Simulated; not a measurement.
BH2ClF at 2 levels of theory: results, times and hardware

BH2ClF has 5 atoms, and is taken here as neutral and with spin multiplicity 2. A geometry optimisation at the B3LYP/def2-SVP level (56 basis functions) finished in 22 s, on 1 thread of an Arm Neoverse V1. Every run below took under a minute.

Neighbour distances at the start: B–Cl 1.75 Å, B–F 1.32 Å, B–H 1.20 Å. No bond of normal length joins BHClF and H, which come within 2.13 Å. Geometry optimisation, computed with an electronic-structure code. Settings: def2-SVP (56 functions); unrestricted. B3LYP took 22 s on 1 thread of an Arm Neoverse V1. Result: energy −585.86294 hartree, dipole 0.61 D.

Neighbour distances at the start: B–Cl 1.75 Å, B–F 1.32 Å, B–H 1.19 Å. No bond of normal length joins BHClF and H, which come within 2.13 Å. Geometry optimisation, run with an electronic-structure code. Settings: 6-31G* (53 functions); unrestricted. r²SCAN-D4 took 18 s on 1 thread of an Intel Xeon Platinum 8488C (Sapphire Rapids). Result: energy −585.97200 hartree, dipole 0.77 D.

The B3LYP/def2-SVP run was launched with:
    dft run input.yaml --threads 1 --pin off --max-ram 2048MiB --backend cpu --events-out ev --progress --plain --runs-dir out

Each time is the wall time of a single run on a shared host, where other jobs can slow it. The times of the program are those of a development build of December 2026. Unless noted, its times include a search for a lower state from other starts. The results hold for the settings shown, and need not be converged.
